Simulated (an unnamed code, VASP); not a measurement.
How long does HSE06 take for Ni2Si?

The system is a crystal of composition Ni2Si. A run at the HSE06 level (6 atoms, 6×6×4 k mesh) finished in 23 s in the unnamed code, on 8 threads of an Intel Xeon Platinum 8259CL (Cascade Lake).

Cell: 6 atoms, space group P6_3/mmc, edges of 3.868, 3.868 and 4.917 Å, angles of 90°, 90° and 120°, 10.62 Å³ per atom. Single points with forces and stress, computed with the unnamed code. Settings: no spin polarisation.

Method  Basis                         k mesh   Gap (eV)  Pressure (GPa)  Wall time  Hardware
PBEsol  PAW (an earlier set), 420 eV  6×6×4    none      −0.1            1.7 s      3 threads, Intel Xeon at 2.3 GHz
r²SCAN  PAW (an earlier set), 500 eV  12×12×8  none      0.9             6.2 s      4 threads, Intel Xeon 6975P-C (Granite Rapids)
HSE06   PAW (an earlier set), 420 eV  6×6×4    none      −0.2            23 s       8 threads, Intel Xeon Platinum 8259CL (Cascade Lake)

No ratio to PBEsol is drawn for r²SCAN or HSE06, since the runs differ in hardware or settings.

Starting cell: 6 atoms, space group P6_3/mmc, edges of 3.836, 3.836 and 4.948 Å, angles of 90°, 90° and 120°, 10.51 Å³ per atom. Relaxations of cell and atoms, run with VASP 6.6.1. Settings: plane waves to 600 eV with PAW (Ni, Si); a 12×12×8 k mesh; no spin polarisation.

Method  Relaxed volume (Å³/atom)  Gap (eV)
PBEsol  10.63                     none
r²SCAN  10.66                     none

The HSE06 run was launched with:
    dft run input.yaml --threads 8 --pin off --max-ram 22528MiB --backend cpu --events-out ev --progress --plain --runs-dir out

Each time is the wall time of a single run on a shared host, where other jobs can slow it. The times of the unnamed code are those of a development build of December 2026. Results belong to these settings; their convergence is not shown here.
